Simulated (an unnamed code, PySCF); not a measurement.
# The cost of calculations on C3H8BNO2

C3H8BNO2 (SMILES COB(C)NC=O) has 15 atoms, and is taken here as neutral and with spin multiplicity 1. A run at the CCSD(T)/def2-SVP level (138 basis functions) finished in 7.2 s in the unnamed code, on 4 threads of an AMD EPYC 9R45 (Zen 5).

Neighbour distances include: C–O 1.21 to 1.41 Å, C–N 1.38 Å, B–O 1.36 Å, B–N 1.45 Å. Single points, computed with the unnamed code. Hardware for each run: 4 threads of an AMD EPYC 9R45 (Zen 5).
- MP2 (def2-TZVPP, 329 functions; 7 frozen orbitals): 2.5 s; energy −348.64217 hartree, correlation energy −1.27313 hartree
- CCSD(T) (def2-SVP, 138 functions; 7 frozen orbitals): 7.2 s; energy −348.07987 hartree, correlation energy −1.11184 hartree

No ratio is drawn from the two times, since the runs differ in settings.

Another geometry was used too. Neighbour distances include: C–O 1.21 to 1.41 Å, B–O 1.32 Å, C–N 1.35 Å, B–N 1.48 Å. NMR calculation with field gradients and fields on a grid, run with PySCF 2.14.0 (with in-house routines). Settings: pcSseg-1 (159 functions); density fitting; PBE0. Result: mean C shielding 111.0 ppm, mean H shielding 28.17 ppm, HOMO–LUMO gap 7.44 eV.

Another geometry was used too. Neighbour distances include: C–O 1.20 to 1.40 Å, C–N 1.36 Å, B–O 1.35 Å, B–N 1.45 Å. Single point, run with the unnamed code. Settings: def2-SVP (138 functions); no search from other starts. r²SCAN-D4 took 0.54 s on 4 threads of an AMD EPYC 9R45 (Zen 5). Result: energy −348.83112 hartree.

The CCSD(T)/def2-SVP run was launched with `dft run input.yaml --threads 4 --pin off --max-ram 7830MiB --events-out events.jsonl --progress --plain --runs-dir runs`.

Times are wall-clock times, each measured once on a host shared with other jobs, which makes it rough. The times of the unnamed code are those of a development build of December 2026. Unless noted, its times include a search for a lower state from other starts. Results belong to these settings; their convergence is not shown here.
